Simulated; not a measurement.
# Ga46CN48 at 2 levels of theory: results, times and hardware

The system is a supercell of composition Ga46CN48 with a charge of −1 per cell. A run at the HSE06 level (95 atoms, 1×1×1 shifted k mesh) needed 2.3 min, on one NVIDIA H100 GPU and 11 threads of an AMD EPYC 7R13 (Zen 3). Every run below took under five minutes.

Cell: 95 atoms, edges of 9.548, 11.025 and 10.371 Å, angles of 90°, 11.49 Å³ per atom. Single point with forces, populations and analysis of states, computed with an electronic-structure code. Settings: plane waves to 420 eV with PAW; a 1×1×1 shifted k mesh; spin-polarised; symmetry off. HSE06 took 2.3 min on one NVIDIA H100 GPU and 11 threads of an AMD EPYC 7R13 (Zen 3). Result: gap 0.66 eV, largest force 0.396 eV/Å, net moment 1.00 μB.

At one k point in this cell, the results of HSE06 may be off.

Starting cell: 95 atoms, edges of 9.548, 11.025 and 10.371 Å, angles of 90°, 11.49 Å³ per atom. Its atoms' positions may differ from those above. Relaxation of the atoms, computed with an electronic-structure code. Further output: populations. Settings: plane waves to 420 eV with PAW; a 1×1×1 shifted k mesh; spin-polarised; symmetry off. PBEsol took 66 s on one NVIDIA H100 GPU and 11 threads of an AMD EPYC 7R13 (Zen 3). Result: gap 0.19 eV, net moment 1.00 μB.

The HSE06 run was launched with `dft run in.yaml --threads 11 --pin off --max-ram 161500MiB --runs-dir r --events-out ev --progress --plain --backend cuda --devices 0, --max-vram 75GiB`.

Times are wall-clock times, each measured once on a host shared with other jobs, which makes it rough. Other jobs may have used the GPU too. The times of the program are those of a development build of December 2026. With spin, its times can include a search for a lower state. Gaps lie between the cell's highest filled and lowest empty level on the k mesh. The results hold for the settings shown, and need not be converged.
